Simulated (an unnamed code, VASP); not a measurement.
# Timings for TiAu: PBE, HSE06 and more

The system is a crystal of composition TiAu. A run at the HSE06 level (4 atoms, 5×5×3 k mesh) finished in 26 s in the unnamed code, on 2 threads of an Intel Xeon Platinum 8488C (Sapphire Rapids).

Cell: 4 atoms, space group P4/nmm, edges of 3.322, 3.322 and 6.103 Å, angles of 90°, 16.84 Å³ per atom. Single points with forces and stress, computed with the unnamed code. Settings: no spin polarisation.

| Method | Basis | k mesh | Gap (eV) | Pressure (GPa) | Largest force (eV/Å) | Wall time | Hardware | Notes |
| --- | --- | --- | --- | --- | --- | --- | --- | --- |
| LDA | all-electron LAPW | 8×8×5 | none | −8.1 | 0.070 | 32 s | 2 threads, AMD EPYC 7R43 (Zen 3) | also bands on a path |
| PBEsol | all-electron LAPW | 8×8×5 | none | −3.7 | 0.022 | 34 s | 2 threads, AMD EPYC 7R43 (Zen 3) | also bands on a path |
| r²SCAN | PAW, 500 eV | 8×8×5 | none | 0.0 | 0.024 | 15 s | 2 threads, Intel Xeon at 2.5 GHz (Skylake/Cascade Lake) | also fields on a grid |
| HSE06 | PAW, 420 eV | 5×5×3 | none | −1.1 | 0.114 | 26 s | 2 threads, Intel Xeon Platinum 8488C (Sapphire Rapids) | also DOS |
| PBE0 | PAW, 420 eV | 5×5×3 | none | −1.2 | 0.059 | 28 s | 2 threads, Intel Xeon Platinum 8488C (Sapphire Rapids) | also DOS |

No ratio to LDA is drawn for r²SCAN, HSE06 or PBE0, since the runs differ in hardware and settings.

The cell is the same as above. Single points with forces and stress, run with VASP 6.6.1. Settings: no spin polarisation.

| Method | Basis | k mesh | Gap (eV) | Pressure (GPa) | Largest force (eV/Å) | Hardware | Notes |
| --- | --- | --- | --- | --- | --- | --- | --- |
| PBE | PAW (Au, Ti_sv), 520 eV | 8×8×5 | none | 2.7 | 0.119 | 1 MPI rank, Intel Xeon Platinum 8488C (Sapphire Rapids) |  |
| r²SCAN | PAW (Au, Ti_sv), 520 eV | 5×5×3 | none | 0.3 | 0.096 | 1 MPI rank, Intel Xeon Platinum 8375C (Ice Lake) |  |
| PBE0 | PAW (Au, Ti_sv), 400 eV | 5×5×3 | none | −1.9 | 0.054 | 1 MPI rank, Intel Xeon Platinum 8375C (Ice Lake) | also fields on a grid |

The starting cell is the same as above. Relaxations of cell and atoms, run with the unnamed code. Settings: a 14×14×8 k mesh; no spin polarisation. Each run used 1 thread of an Arm Neoverse V1.

| Method | Basis | Relaxed volume (Å³/atom) | Gap (eV) | Wall time | Notes |
| --- | --- | --- | --- | --- | --- |
| PBE | PAW, 420 eV | 17.16 | none | 2.9 min | also fields on a grid |
| r²SCAN | PAW, 500 eV | 16.83 | none | 3.7 min |  |

No cost ratio is given, since the runs differ in settings.

The HSE06 run was launched with `dft run input.yaml --threads 2 --pin off --max-ram 5632MiB --backend cpu --events-out ev --progress --plain --runs-dir out`.

Each time is the wall time of a single run on a shared host, where other jobs can slow it. The times of the unnamed code are those of a development build of December 2026. Results belong to these settings; their convergence is not shown here.
